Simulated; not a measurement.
# SiNH4SOF: results and run times by method

SiNH4SOF (SMILES N[Si](O)(F)S) has 9 atoms, and is taken here as neutral and with spin multiplicity 1. A run at the CCSD(T)/def2-TZVPP level (233 basis functions) finished in 2.1 min, on 4 threads of an Arm Neoverse V2. Every run below took under five minutes.

Neighbour distances include: Si–S 2.11 Å, Si–F 1.60 Å, Si–O 1.63 Å, Si–N 1.69 Å. Single points, run with an electronic-structure code. Hardware for each run: 4 threads of an Arm Neoverse V2.

| Method | Basis | Energy (hartree) | Correlation energy (hartree) | HOMO–LUMO gap (eV) | Dipole (D) | Wall time | Notes |
| --- | --- | --- | --- | --- | --- | --- | --- |
| LDA | def2-TZVPP (233 functions) | −916.08397 | – | 5.87 | – | 1.1 s |  |
| revPBE-D4 | def2-TZVPP (233 functions) | −920.04113 | – | 5.92 | – | 1.9 s |  |
| B97M-V | def2-TZVPP (233 functions) | −919.99676 | – | 6.49 | – | 8.0 s |  |
| r²SCAN-D4 | def2-TZVPP (233 functions) | −920.08407 | – | 6.64 | 2.15 | 4.7 s | also forces |
| CAM-B3LYP-D4 | def2-TZVPP (233 functions) | −920.19844 | – | 10.20 | – | 3.4 s |  |
| HSE06-D4 | def2-TZVPP (233 functions) | −919.72169 | – | 7.29 | – | 3.1 s |  |
| PBE0-D4 | def2-TZVPP (233 functions) | −919.74610 | – | 8.07 | – | 2.9 s |  |
| B2PLYP | def2-TZVPP (233 functions) | −919.85328 | – | – | – | 5.5 s | 13 frozen orbitals |
| MP2 | def2-QZVPP (431 functions) | −918.99482 | −1.08096 | – | – | 18 s | 13 frozen orbitals |
| RPA@PBE | def2-TZVPP (233 functions) | −919.37931 | −1.56012 | – | – | 4.4 s | 13 frozen orbitals |
| CCSD(T) | def2-TZVPP (233 functions) | −918.94414 | −1.06250 | – | – | 2.1 min | 13 frozen orbitals |

At the same numerical settings on the same kind of machine, B2PLYP/def2-TZVPP took about 4.8 times as long as LDA/def2-TZVPP, RPA@PBE/def2-TZVPP about 3.8 times and CCSD(T)/def2-TZVPP about 110 times. No ratio to LDA/def2-TZVPP is drawn for r²SCAN-D4/def2-TZVPP or MP2/def2-QZVPP, since the runs differ in settings.

The CCSD(T)/def2-TZVPP run was launched with `dft run in.yaml --threads 4 --pin off --events-out ev --progress --plain --max-ram 10444MiB`.

Times are wall-clock times, each measured once on a shared host, where other jobs can slow it. The times of the program are those of a development build of December 2026. Unless noted, its times include a search for a lower state from other starts. The results hold for the settings shown, and need not be converged.
